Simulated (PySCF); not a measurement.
# What WP04 and PBE0 cost for C4H8OP2

C4H8OP2 (SMILES C=CC1CP1(=O)P) has 15 atoms, and is taken here as neutral and with spin multiplicity 1. An NMR calculation at the PBE0/pcSseg-1 level (173 basis functions) finished in 16 s in PySCF, on 1 thread of an Intel Xeon 6975P-C (Granite Rapids). Every run below took under a minute.

Neighbour distances include: P–P 2.19 Å, P–O 1.50 Å, C–P 1.79 to 1.82 Å, C–C 1.34 to 1.56 Å. NMR calculations, run with PySCF 2.14.0 (with in-house routines). Settings: pcSseg-1 (173 functions); density fitting. Each one ran with 1 thread of an Intel Xeon 6975P-C (Granite Rapids).

| Method | Mean C shielding (ppm) | Mean H shielding (ppm) | HOMO–LUMO gap (eV) | Wall time | Notes |
| --- | --- | --- | --- | --- | --- |
| PBE0 | 103.5 | 27.36 | 6.42 | 16 s | continuum solvent, water |
| WP04 | 92.4 | 28.15 | 5.27 | 16 s |  |

No cost ratio is given, since the runs differ in settings.

Each time is the wall time of a single run on a host shared with other jobs, which makes it rough. Results belong to these settings; their convergence is not shown here.
